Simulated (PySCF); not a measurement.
# SiH7O2 at 2 levels of theory: results, times and hardware

SiH7O2 has 10 atoms, and is taken here with a charge of +1 and with spin multiplicity 1. An NMR calculation at the PBE0/pcSseg-2 level (213 basis functions) finished in 23 s in PySCF, on 1 thread of an Arm Neoverse V1. Every run below took under a minute.

Neighbour distances: Si–O 1.80 Å, Si–H 1.48 Å, O–H 0.96 to 1.06 Å. No bond of normal length joins SiH5O and H2O, which come within 1.38 Å. TDDFT calculation with polarisability, computed with PySCF 2.14.0 (with in-house routines). Settings: def2-SVPD (126 functions); density fitting. CAM-B3LYP (6 singlets and 2 triplets) took 12 s on 1 thread of an Arm Neoverse V1. Result: lowest singlet excitation 7.78 eV, HOMO–LUMO gap 11.52 eV.

The geometry is the same as above. NMR calculation with field gradients, run with PySCF 2.14.0 (with in-house routines). Settings: pcSseg-2 (213 functions); density fitting. PBE0 took 23 s on 1 thread of an Arm Neoverse V1. Result: mean H shielding 24.86 ppm, HOMO–LUMO gap 9.10 eV.

Times are wall-clock times, each measured once on a host shared with other jobs, which makes it rough. The results hold for the settings shown, and need not be converged.
